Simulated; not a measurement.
# Li16Nb15RuO47: results and run times by method

The system is a supercell of composition Li16Nb15RuO47. A run at the HSE06 level (79 atoms, 1×1×1 k mesh) needed 8.0 min, on 8 threads of an Intel Xeon Platinum 8259CL (Cascade Lake), building on an earlier run. Every run below took under ten minutes.

Cell: 79 atoms, edges of 11.101 Å, angles of 55.7°, 11.04 Å³ per atom. Single points with forces, run with an electronic-structure code. Settings: a 1×1×1 k mesh; spin-polarised; total moment held. Each one ran with 8 threads of an Intel Xeon Platinum 8259CL (Cascade Lake).

| Method | Basis | Gap (eV) | Largest force (eV/Å) | Net moment (μB) | Wall time | Notes |
| --- | --- | --- | --- | --- | --- | --- |
| PBE | PAW (an earlier set), 420 eV | 0.47 | 0.031 | 1.00 | 6.9 s | started from an earlier run |
| r²SCAN | PAW (an earlier set), 500 eV | 0.95 | 0.483 | 1.00 | 57 s |  |
| HSE06 | PAW (an earlier set), 420 eV | 2.29 | 0.895 | 1.00 | 8.0 min | started from an earlier run; also populations, field gradients and analysis of states |

No ratio to PBE is drawn for r²SCAN or HSE06, since the runs differ in settings. The gap is 1.82 eV wider with HSE06 than with PBE.

The HSE06 run was launched with `dft run input.yaml --threads 8 --pin off --max-ram 18841MiB --backend cpu --events-out ev --progress --plain --runs-dir out`.

Each time is the wall time of a single run on a shared host, where other jobs can slow it. The times of the program are those of a development build of December 2026. With spin, its times can include a search for a lower state. Gaps lie between the cell's highest filled and lowest empty level on the k mesh. The 1×1×1 mesh is coarse, and a denser one would cost more. Results belong to these settings; their convergence is not shown here.
